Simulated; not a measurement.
What PBE and CCSD(T) cost for C2H7FInNS

C2H7FInNS (SMILES C[N](C)[In]([F])[SH]) has 13 atoms, and is taken here as neutral and with spin multiplicity 1. A run at the CCSD(T)/def2-TZVPP level (314 basis functions) needed 8.0 s, on one NVIDIA H100 GPU and 2 threads of an AMD EPYC 7R13 (Zen 3). Every run below took under ten seconds.

Neighbour distances include: In–S 2.36 Å, In–F 1.96 Å, In–N 1.99 Å, C–N 1.44 Å. Single points, run with an electronic-structure code. Settings: core potential. Hardware for each run: one NVIDIA H100 GPU and 2 threads of an AMD EPYC 7R13 (Zen 3).

Method     Basis                       Energy (hartree)  Correlation energy (hartree)  HOMO–LUMO gap (eV)  Dipole (D)  Wall time  Notes
PBE-D4     def2-TZVPP (314 functions)  −823.08417        –                             2.68                2.19        3.1 s      also forces
r²SCAN-D4  def2-TZVPP (314 functions)  −823.44227        –                             3.11                2.21        3.7 s      also forces
B3LYP-D4   def2-TZVPP (314 functions)  −823.62331        –                             4.31                2.26        5.5 s      also forces
PBE0-D4    def2-TZVPP (314 functions)  −823.12797        –                             4.81                –           3.7 s
ωB97X-V    def2-TZVPP (314 functions)  −823.36313        –                             9.23                –           7.0 s
B2PLYP     def2-TZVPP (314 functions)  −823.00458        –                             –                   –           3.6 s      13 frozen orbitals
MP2        def2-QZVPP (590 functions)  −822.17453        −1.54518                      –                   –           4.2 s      13 frozen orbitals
CCSD(T)    def2-TZVPP (314 functions)  −821.96819        −1.36329                      –                   –           8.0 s      13 frozen orbitals

No ratio to PBE-D4/def2-TZVPP is drawn for the higher levels, because of different settings or a GPU on a shared host.

The CCSD(T)/def2-TZVPP run was launched with:
    dft run in.yaml --threads 2 --pin off --events-out ev --progress --plain --max-ram 31744MiB --backend cuda --devices 0, --max-vram 18GiB

Times are wall-clock times, each measured once on a shared host, where other jobs can slow it. Other jobs may have used the GPU too. The times of the program are those of a development build of December 2026. Unless noted, its times include a search for a lower state from other starts. Results belong to these settings; their convergence is not shown here.
